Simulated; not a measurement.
# How long does CCSD(T) take for AlBH4S?

AlBH4S has 7 atoms, and is taken here as neutral and with spin multiplicity 1. A run at the CCSD(T)/def2-TZVPP level (171 basis functions) took 18 s, on 2 threads of an Arm Neoverse V1. Every run below took under a minute.

Neighbour distances include: B–S 1.77 Å, Al–B 2.12 Å, S–H 1.35 Å, Al–H 1.59 Å. Single points, run with an electronic-structure code. Settings: def2-TZVPP (171 functions). Each one ran with 2 threads of an Arm Neoverse V1.
- PBE-D4: 1.8 s; energy −667.52962 hartree
- r²SCAN-D4: 3.8 s; energy −667.81008 hartree
- B3LYP-D4: 2.4 s; energy −667.94476 hartree
- PBE0-D4: 2.2 s; energy −667.59467 hartree, HOMO–LUMO gap 5.79 eV
- ωB97M-V: 8.0 s; energy −667.82072 hartree
- CCSD(T) (11 frozen orbitals): 18 s; energy −666.90150 hartree, correlation energy −0.42306 hartree

With matching settings and hardware, r²SCAN-D4 took about 2.2 times as long as PBE-D4, ωB97M-V about 4.6 times and CCSD(T) about 10 times.

The CCSD(T) run was launched with `dft run in.yaml --threads 2 --pin off --events-out ev --progress --plain --max-ram 4352MiB`.

Times are wall-clock times, each measured once on a shared host, where other jobs can slow it. The times of the program are those of a development build of December 2026. Unless noted, its times include a search for a lower state from other starts. Results belong to these settings; their convergence is not shown here.
